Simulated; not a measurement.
# What PBE and r²SCAN cost for ZrTi3O8

The system is a crystal of composition ZrTi3O8. A run at the r²SCAN level (12 atoms, 8×8×4 k mesh) took 88 s, on 4 threads of an Intel Xeon 6975P-C (Granite Rapids). Every run below took under five minutes.

Cell: 12 atoms, space group C2, edges of 3.874, 3.874 and 9.937 Å, angles of 90.1°, 90.1° and 90°, 12.43 Å³ per atom. Single points, run with an electronic-structure code. Settings: an 8×8×4 k mesh; no spin polarisation. Each run used 4 threads of an Intel Xeon 6975P-C (Granite Rapids).
- PBE (plane waves to 420 eV with PAW; started from an earlier run; also analysis of states): 8.9 s; gap 2.24 eV
- r²SCAN (plane waves to 500 eV with PAW; also forces, stress, bands on a path, DOS, populations and fields on a grid): 88 s; gap 2.60 eV, pressure −4.1 GPa, largest force 0.128 eV/Å

No cost ratio is given, since the runs differ in settings.

The r²SCAN run was launched with `dft run input.yaml --threads 4 --pin off --max-ram 8192MiB --backend cpu --events-out ev --progress --plain --runs-dir out`.

Times are wall-clock times, each measured once on a host shared with other jobs, which makes it rough. The times of the program are those of a development build of December 2026. Gaps are read on the k mesh, which can miss the band edges. Results belong to these settings; their convergence is not shown here.
